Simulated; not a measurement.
# Timings for In2SbCl3: PBE, CCSD(T) and more

In2SbCl3 has 6 atoms, and is taken here as neutral and with spin multiplicity 1. A run at the CCSD(T)/def2-SVP level (132 basis functions) needed 15 s, on 4 threads of an Intel Xeon Platinum 8559C (Emerald Rapids), building on an earlier run.

Neighbour distances: In–Sb 3.17 Å, In–In 3.37 Å, Sb–Cl 2.51 Å, In–Cl 2.44 Å. Single points, run with an electronic-structure code. Settings: no search from other starts; core potential; started from an earlier run. Hardware for each run: 4 threads of an Intel Xeon Platinum 8559C (Emerald Rapids).
- PBE-D4 (def2-TZVP, 261 functions; also forces): 2.8 s; energy −2000.84288 hartree, HOMO–LUMO gap 1.23 eV, dipole 4.77 D
- B97M-V (def2-TZVP, 261 functions): 7.5 s; energy −2001.02313 hartree, HOMO–LUMO gap 1.48 eV
- r²SCAN-D4 (def2-TZVP, 261 functions): 4.4 s; energy −2001.52630 hartree, HOMO–LUMO gap 1.56 eV
- BHLYP-D4 (def2-TZVP, 261 functions): 5.5 s; energy −2001.17969 hartree, HOMO–LUMO gap 4.17 eV
- PBE0-D4 (def2-TZVP, 261 functions): 6.5 s; energy −2000.94423 hartree, HOMO–LUMO gap 2.74 eV
- CCSD(T) (def2-SVP, 132 functions; 27 frozen orbitals): 15 s; energy −1996.65683 hartree, correlation energy −0.71918 hartree

No ratio to PBE-D4/def2-TZVP is drawn for the higher levels, since the runs differ in settings.

The CCSD(T)/def2-SVP run was launched with `dft run in.yaml --threads 4 --pin off --events-out ev --progress --plain --max-ram 4787MiB`.

Times are wall-clock times, each measured once on a shared host, where other jobs can slow it. The program was a development build of December 2026, and later builds may differ in speed. The results hold for the settings shown, and need not be converged.
